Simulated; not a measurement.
# C4H5N3: results and run times by method

C4H5N3 (SMILES C=Cn1cncn1) has 12 atoms, and is taken here as neutral and with spin multiplicity 1. A run at the r²SCAN-D4/def2-SVP level (123 basis functions) took 2.0 s, on 2 threads of an AMD EPYC 7R43 (Zen 3). Every run below took under ten seconds.

Neighbour distances: N–N 1.34 Å, C–N 1.31 to 1.39 Å, C–C 1.32 Å, C–H 1.07 to 1.08 Å. Single points, run with an electronic-structure code. Hardware for each run: 2 threads of an AMD EPYC 7R43 (Zen 3).
- r²SCAN-D4 (def2-SVP, 123 functions; no search from other starts): 2.0 s; energy −319.23100 hartree
- HF (STO-3G, 40 functions): 0.28 s; energy −313.67454 hartree

No cost ratio is given, since the runs differ in settings.

The r²SCAN-D4/def2-SVP run was launched with `dft run input.yaml --threads 2 --pin off --max-ram 4350MiB --events-out events.jsonl --progress --plain --runs-dir runs`.

Times are wall-clock times, each measured once on a host shared with other jobs, which makes it rough. The times of the program are those of a development build of December 2026. Unless noted, its times include a search for a lower state from other starts. Results belong to these settings; their convergence is not shown here.
